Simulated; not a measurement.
# Ta3Ga at 3 levels of theory: results, times and hardware

The system is a crystal of composition Ta3Ga. A run at the r²SCAN level (8 atoms, 8×8×8 k mesh) took 78 s, on 4 threads of an Intel Xeon Platinum 8375C (Ice Lake). Every run below took under five minutes.

Cell: 8 atoms, space group Pm-3n, edges of 5.190 Å, angles of 90°, 17.48 Å³ per atom. Single points with forces and stress, computed with an electronic-structure code. Settings: no spin polarisation. Hardware for each run: 4 threads of an Intel Xeon Platinum 8375C (Ice Lake).
- LDA (plane waves to 420 eV with PAW; 8×8×8 mesh; also bands on a path, DOS, Bader charges and populations): 58 s; no gap, pressure −11.0 GPa
- PBE (plane waves to 420 eV with PAW; 4×4×4 mesh): 2.6 s; no gap, pressure −0.1 GPa
- r²SCAN (plane waves to 500 eV with PAW; 8×8×8 mesh; also bands on a path, DOS, Bader charges, populations and fields on a grid): 78 s; no gap, pressure −3.2 GPa

No ratio to PBE is drawn for r²SCAN, since the runs differ in settings.

The r²SCAN run was launched with `dft run input.yaml --threads 4 --pin off --max-ram 8192MiB --backend cpu --events-out ev --progress --plain --runs-dir out`.

Times are wall-clock times, each measured once on a shared host, where other jobs can slow it. The times of the program are those of a development build of December 2026. The results hold for the settings shown, and need not be converged.
